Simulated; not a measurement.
# NaGePNH5 at 2 levels of theory: results, times and hardware

NaGePNH5 has 9 atoms, and is taken here as neutral and with spin multiplicity 1. A run at the r²SCAN-D4/def2-SVP level (104 basis functions) took 3.6 s, on 2 threads of an Intel Xeon at 2.5 GHz (Skylake/Cascade Lake).

Neighbour distances include: Ge–P 2.34 Å, Na–Ge 2.84 Å, Na–P 2.75 Å, P–N 1.71 Å. Single points, computed with an electronic-structure code. Each run used 2 threads of an Intel Xeon at 2.5 GHz (Skylake/Cascade Lake).

| Method | Basis | Energy (hartree) | Wall time | Notes |
| --- | --- | --- | --- | --- |
| r²SCAN-D4 | def2-SVP (104 functions) | −2637.83797 | 3.6 s | no search from other starts |
| HF | STO-3G (46 functions) | −2605.10144 | 0.57 s |  |

No ratio is drawn from the two times, since the runs differ in settings.

The r²SCAN-D4/def2-SVP run was launched with `dft run input.yaml --threads 2 --pin off --max-ram 4350MiB --events-out events.jsonl --progress --plain --runs-dir runs`.

Each time is the wall time of a single run on a shared host, where other jobs can slow it. The times of the program are those of a development build of December 2026. Unless noted, its times include a search for a lower state from other starts. Results belong to these settings; their convergence is not shown here.
